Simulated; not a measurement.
# Timings for SiSbH3ClF: HF and r²SCAN

SiSbH3ClF (SMILES [F][SbH][SiH2]Cl) has 7 atoms, and is taken here as neutral and with spin multiplicity 1. A run at the r²SCAN-D4/def2-SVP level (91 basis functions) needed 0.82 s, on 2 threads of an Intel Xeon 6975P-C (Granite Rapids).

Neighbour distances include: Si–Sb 2.57 Å, Sb–F 2.02 Å, Si–Cl 2.00 Å, Sb–H 1.71 Å. Single points, run with an electronic-structure code. Hardware for each run: 2 threads of an Intel Xeon 6975P-C (Granite Rapids).
- r²SCAN-D4 (def2-SVP, 91 functions; no search from other starts; core potential): 0.82 s; energy −1091.31661 hartree, HOMO–LUMO gap 3.83 eV
- HF (STO-3G, 53 functions): 0.26 s; energy −7091.37793 hartree

No cost ratio is given, since the runs differ in settings.

The r²SCAN-D4/def2-SVP run was launched with `dft run input.yaml --threads 2 --pin off --max-ram 5220MiB --events-out events.jsonl --progress --plain --runs-dir runs`.

Times are wall-clock times, each measured once on a shared host, where other jobs can slow it. The program was a development build of December 2026, and later builds may differ in speed. Unless noted, its times include a search for a lower state from other starts. The results hold for the settings shown, and need not be converged.
